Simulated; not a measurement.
# What PBE and CCSD(T) cost for BSiNH

BSiNH has 4 atoms, and is taken here as neutral and with spin multiplicity 4, which need not be its ground state. A run at the CCSD(T)/def2-QZVPP level (214 basis functions) finished in 45 s, on 4 threads of an Arm Neoverse V1.

Neighbour distances: Si–N 1.68 Å, B–N 1.27 Å, B–H 1.17 Å. Single points, computed with an electronic-structure code.

| Method | Basis | Energy (hartree) | Correlation energy (hartree) | Wall time | Hardware | Notes |
| --- | --- | --- | --- | --- | --- | --- |
| LDA | cc-pVDZ (51 functions) | −367.64426 | – | 0.75 s | 1 thread, Intel Xeon Platinum 8488C (Sapphire Rapids) | unrestricted |
| PBE | cc-pVDZ (51 functions) | −369.28983 | – | 1.7 s | 1 thread, Intel Xeon Platinum 8488C (Sapphire Rapids) | unrestricted |
| r²SCAN | cc-pVDZ (51 functions) | −369.47807 | – | 1.7 s | 1 thread, Intel Xeon Platinum 8488C (Sapphire Rapids) | unrestricted |
| HF | cc-pVDZ (51 functions) | −368.55044 | – | 0.51 s | 1 thread, Intel Xeon Platinum 8488C (Sapphire Rapids) | unrestricted |
| B3LYP | cc-pVDZ (51 functions) | −369.55947 | – | 1.3 s | 1 thread, Intel Xeon Platinum 8488C (Sapphire Rapids) | unrestricted |
| PBE0 | cc-pVDZ (51 functions) | −369.32198 | – | 1.2 s | 1 thread, Intel Xeon Platinum 8488C (Sapphire Rapids) | unrestricted |
| ωB97M-V | cc-pVDZ (51 functions) | −369.48449 | – | 4.1 s | 1 thread, Intel Xeon Platinum 8488C (Sapphire Rapids) | unrestricted |
| B2PLYP | cc-pVDZ (51 functions) | −369.33576 | – | 4.0 s | 1 thread, Intel Xeon Platinum 8488C (Sapphire Rapids) | 7 frozen orbitals; unrestricted |
| MP2 | 6-31G (33 functions) | −369.23852 | −0.18298 | 0.78 s | 1 thread, Intel Xeon Platinum 8488C (Sapphire Rapids) | 7 frozen orbitals; restricted open-shell; scalar-relativistic; also forces |
| RPA@PBE | cc-pVDZ (51 functions) | −368.98652 | −0.46928 | 2.6 s | 1 thread, Intel Xeon Platinum 8488C (Sapphire Rapids) | 7 frozen orbitals; unrestricted |
| CCSD(T) | cc-pVDZ (51 functions) | −368.85556 | −0.30512 | 3.6 s | 1 thread, Intel Xeon Platinum 8488C (Sapphire Rapids) | 7 frozen orbitals; unrestricted |
| CCSD(T) | def2-TZVPP (118 functions) | −368.95757 | −0.36806 | 17 s | 1 × NVIDIA H100 + 2 threads, AMD EPYC 7R13 (Zen 3) | 7 frozen orbitals; unrestricted |
| CCSD(T) | def2-QZVPP (214 functions) | −368.99166 | −0.38979 | 45 s | 4 threads, Arm Neoverse V1 | 7 frozen orbitals; unrestricted |
| CCSDT(Q) | cc-pVDZ (51 functions) | −368.85763 | −0.30719 | 44 s | 1 thread, Intel Xeon Platinum 8488C (Sapphire Rapids) | 7 frozen orbitals; unrestricted |

No ratio to PBE/cc-pVDZ is drawn for the higher levels, because of different hardware or settings or searches for a lower state. CCSDT(Q)/cc-pVDZ lies 2.07 millihartree below CCSD(T)/cc-pVDZ.

The CCSD(T)/def2-QZVPP run was launched with `dft run in.yaml --threads 4 --pin off --events-out ev --progress --plain --max-ram 9574MiB`.

Each time is the wall time of a single run on a host shared with other jobs, which makes it rough. Other jobs may have used the GPU too. The times of the program are those of a development build of December 2026. Unless noted, its times include a search for a lower state from other starts. Results belong to these settings; their convergence is not shown here.
